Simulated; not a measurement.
# The cost of calculations on CaSnS2

The system is a crystal of composition CaSnS2. A run at the HSE06 level (4 atoms, 4×4×4 k mesh) took 94 s, on 4 threads of an Arm Neoverse N1.

Cell: 4 atoms, space group R-3m, edges of 7.146 Å, angles of 33.1°, 24.26 Å³ per atom. Single points, computed with an electronic-structure code. Settings: no spin polarisation. Each run used 4 threads of an Arm Neoverse N1.

| Method | Basis | k mesh | Gap (eV) | Pressure (GPa) | Largest force (eV/Å) | Wall time | Notes |
| --- | --- | --- | --- | --- | --- | --- | --- |
| PBE | PAW, 420 eV | 6×6×6 | 1.26 | – | – | 86 s | also fields on a grid and optical spectra |
| r²SCAN | PAW, 500 eV | 6×6×6 | 1.54 | – | – | 2.0 min | also optical spectra |
| HSE06 | PAW, 420 eV | 4×4×4 | 1.81 | 0.0 | 0.037 | 94 s | also forces, stress and bands on a path |

No ratio to PBE is drawn for r²SCAN or HSE06, since the runs differ in settings.

The HSE06 run was launched with `dft run input.yaml --threads 4 --pin off --max-ram 3686MiB --backend cpu --events-out ev --progress --plain --runs-dir out`.

Times are wall-clock times, each measured once on a host shared with other jobs, which makes it rough. The program was a development build of December 2026, and later builds may differ in speed. Gaps are read on the k mesh, which can miss the band edges. The results hold for the settings shown, and need not be converged.
